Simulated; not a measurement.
# The cost of calculations on Ni3Sn

The system is a crystal of composition Ni3Sn. A relaxation of cell and atoms at the r²SCAN level (8 atoms, 6×6×6 k mesh) finished in 91 s, on 2 threads of an Arm Neoverse V2. Every run below took under five minutes.

Starting cell: 8 atoms, space group P6_3/mmc, edges of 5.275, 5.275 and 4.234 Å, angles of 90°, 90° and 120°, 12.75 Å³ per atom. Relaxations of cell and atoms, computed with an electronic-structure code. Settings: a 6×6×6 k mesh; no spin polarisation.

| Method | Basis | Relaxed volume (Å³/atom) | Gap (eV) | Wall time | Hardware |
| --- | --- | --- | --- | --- | --- |
| LDA | PAW, 420 eV | 12.02 | none | 2.6 min | 1 thread, Intel Xeon at 2.5 GHz (Skylake/Cascade Lake) |
| PBEsol | PAW, 420 eV | 12.40 | none | 2.9 min | 1 thread, Intel Xeon at 2.5 GHz (Skylake/Cascade Lake) |
| r²SCAN | PAW, 500 eV | 12.54 | none | 91 s | 2 threads, Arm Neoverse V2 |

No ratio to LDA is drawn for r²SCAN, since the runs differ in hardware and settings.

The r²SCAN run was launched with `dft run input.yaml --threads 2 --pin off --max-ram 5120MiB --backend cpu --events-out ev --progress --plain --runs-dir out`.

Times are wall-clock times, each measured once on a shared host, where other jobs can slow it. The program was a development build of December 2026, and later builds may differ in speed. The results hold for the settings shown, and need not be converged.
